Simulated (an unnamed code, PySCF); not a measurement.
# The cost of calculations on C3H5F3

C3H5F3 (SMILES CC(F)C(F)F) has 11 atoms, and is taken here as neutral and with spin multiplicity 3, which need not be its ground state. A run at the PBE-QIDH/aug-cc-pVTZ level (391 basis functions) needed 3.8 min in the unnamed code, on 4 threads of an Arm Neoverse V1.

Neighbour distances: C–F 1.35 to 1.38 Å, C–C 1.50 to 1.52 Å, C–H 1.09 to 1.10 Å. Single point with forces, computed with the unnamed code. Settings: aug-cc-pVTZ (391 functions); unrestricted. PBE-QIDH (6 frozen orbitals) took 3.8 min on 4 threads of an Arm Neoverse V1. Result: energy −416.22296 hartree.

Neighbour distances: C–F 1.35 to 1.38 Å, C–C 1.50 to 1.52 Å, C–H 1.09 to 1.10 Å. Single point, computed with PySCF 2.14.0. Settings: 6-311+G** (162 functions); unrestricted; B2PLYP (6 frozen orbitals). Result: energy −416.33103 hartree.

The PBE-QIDH/aug-cc-pVTZ run was launched with `dft run in.yaml --threads 4 --pin off --events-out ev --progress --plain --max-ram 10444MiB`.

Each time is the wall time of a single run on a host shared with other jobs, which makes it rough. The unnamed code was a development build of December 2026, and later builds may differ in speed. Unless noted, its times include a search for a lower state from other starts. Results belong to these settings; their convergence is not shown here.
